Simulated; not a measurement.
# BaMg2 at 2 levels of theory: results, times and hardware

The system is a crystal of composition BaMg2. A relaxation of cell and atoms at the r²SCAN level (3 atoms, 6×6×4 k mesh) took 1.7 min, on 1 thread of a virtual AMD Turin (Zen 5). Every run below took under five minutes.

Starting cell: 3 atoms, space group P6/mmm, edges of 4.730, 4.730 and 5.108 Å, angles of 90°, 90° and 120°, 32.99 Å³ per atom. Relaxations of cell and atoms, run with an electronic-structure code. Settings: a 6×6×4 k mesh; no spin polarisation.

| Method | Basis | Relaxed volume (Å³/atom) | Gap (eV) | Wall time | Hardware |
| --- | --- | --- | --- | --- | --- |
| PBE | PAW, 420 eV | 34.84 | none | 35 s | 1 thread, Arm Neoverse V2 |
| r²SCAN | PAW, 500 eV | 35.01 | none | 1.7 min | 1 thread, virtual AMD Turin (Zen 5) |

No ratio is drawn from the two times, since the runs differ in hardware and settings.

The r²SCAN run was launched with `dft run input.yaml --threads 1 --pin off --max-ram 3072MiB --backend cpu --events-out ev --progress --plain --runs-dir out`.

Times are wall-clock times, each measured once on a shared host, where other jobs can slow it. The times of the program are those of a development build of December 2026. Results belong to these settings; their convergence is not shown here.
